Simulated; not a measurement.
# What r²SCAN and CCSD(T) cost for CH4SiSn

CH4SiSn (SMILES C[SiH]=[Sn]) has 7 atoms, and is taken here as neutral and with spin multiplicity 1. A run at the CCSD(T)/def2-TZVP level (142 basis functions) took 70 s, on 1 thread of an Intel Xeon at 2.5 GHz (Skylake/Cascade Lake). Every run below took under five minutes.

Neighbour distances: Sn–Si 2.45 Å, Si–C 1.89 Å, Si–H 1.50 Å, C–H 1.10 Å. Single points, computed with an electronic-structure code. Settings: core potential. Each run used 1 thread of an Intel Xeon at 2.5 GHz (Skylake/Cascade Lake).
- PBE0 (def2-TZVPD, 172 functions; also forces): 19 s; energy −544.12439 hartree, HOMO–LUMO gap 1.98 eV, dipole 0.84 D
- CCSD(T) (def2-TZVP, 142 functions; 10 frozen orbitals): 70 s; energy −543.09668 hartree, correlation energy −0.63452 hartree

No ratio is drawn from the two times, since the runs differ in settings.

Another geometry was used too. Neighbour distances: Sn–Si 2.41 Å, Si–C 1.91 Å, Si–H 1.47 Å, C–H 1.09 Å. Single point, run with an electronic-structure code. Settings: def2-SVP (78 functions); no search from other starts; core potential. r²SCAN-D4 took 3.6 s on 1 thread of an Intel Xeon at 2.5 GHz (Skylake/Cascade Lake). Result: energy −544.16330 hartree.

The CCSD(T)/def2-TZVP run was launched with `dft run input.yaml --threads 1 --pin off --max-ram 2610MiB --events-out events.jsonl --progress --plain --runs-dir runs`.

Times are wall-clock times, each measured once on a shared host, where other jobs can slow it. The times of the program are those of a development build of December 2026. Unless noted, its times include a search for a lower state from other starts. The results hold for the settings shown, and need not be converged.
